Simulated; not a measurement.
# Ir4Pt: results and run times by method

The system is a crystal of composition Ir4Pt. A run at the r²SCAN level (5 atoms, 10×10×10 k mesh) finished in 30 s, on 1 thread of an Intel Xeon Platinum 8488C (Sapphire Rapids).

Cell: 5 atoms, space group I4/mmm, edges of 4.910 Å, angles of 98.8°, 98.8° and 134°, 15.68 Å³ per atom. Single points with forces and stress, run with an electronic-structure code. Settings: a 10×10×10 k mesh; no spin polarisation. Each run used 1 thread of an Intel Xeon Platinum 8488C (Sapphire Rapids).
- PBE (plane waves to 420 eV with PAW; also bands on a path, DOS, Bader charges and populations): 75 s; no gap, pressure 0.0 GPa, largest force 0.000 eV/Å
- r²SCAN (plane waves to 500 eV with PAW): 30 s; no gap, pressure −6.1 GPa, largest force 0.119 eV/Å

No ratio is drawn from the two times, since the runs differ in settings.

The r²SCAN run was launched with `dft run input.yaml --threads 1 --pin off --max-ram 2560MiB --backend cpu --events-out ev --progress --plain --runs-dir out`.

Each time is the wall time of a single run on a shared host, where other jobs can slow it. The times of the program are those of a development build of December 2026. Results belong to these settings; their convergence is not shown here.
